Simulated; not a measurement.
# Timings for CH5AuSi2: PBE0, CCSD(T) and more

CH5AuSi2 (SMILES C1[SiH+][Au-][SiH2]1) has 9 atoms, and is taken here as neutral and with spin multiplicity 1. A run at the CCSD(T)/def2-SVP level (107 basis functions) finished in 13 s, on 2 threads of an Intel Xeon at 2.7 GHz. Every run below took under a minute.

Neighbour distances: Au–Si 2.41 to 2.46 Å, Si–C 1.86 to 1.99 Å, Si–H 1.50 to 1.55 Å, C–H 1.11 Å. Single points, run with an electronic-structure code. Settings: core potential. Each one ran with 2 threads of an Intel Xeon at 2.7 GHz.

| Method | Basis | Energy (hartree) | Correlation energy (hartree) | HOMO–LUMO gap (eV) | Dipole (D) | Wall time | Notes |
| --- | --- | --- | --- | --- | --- | --- | --- |
| PBE0 | def2-TZVPD (211 functions) | −755.56755 | – | 3.84 | 1.54 | 11 s | also forces |
| MP2 | def2-TZVPP (241 functions) | −754.50735 | −1.07316 | – | – | 7.8 s | 11 frozen orbitals |
| CCSD(T) | def2-SVP (107 functions) | −753.93860 | −0.76147 | – | – | 13 s | 11 frozen orbitals |

No ratio to PBE0/def2-TZVPD is drawn for MP2/def2-TZVPP or CCSD(T)/def2-SVP, since the runs differ in settings.

The CCSD(T)/def2-SVP run was launched with `dft run input.yaml --threads 2 --pin off --max-ram 4350MiB --events-out events.jsonl --progress --plain --runs-dir runs`.

Times are wall-clock times, each measured once on a host shared with other jobs, which makes it rough. The program was a development build of December 2026, and later builds may differ in speed. Unless noted, its times include a search for a lower state from other starts. Results belong to these settings; their convergence is not shown here.
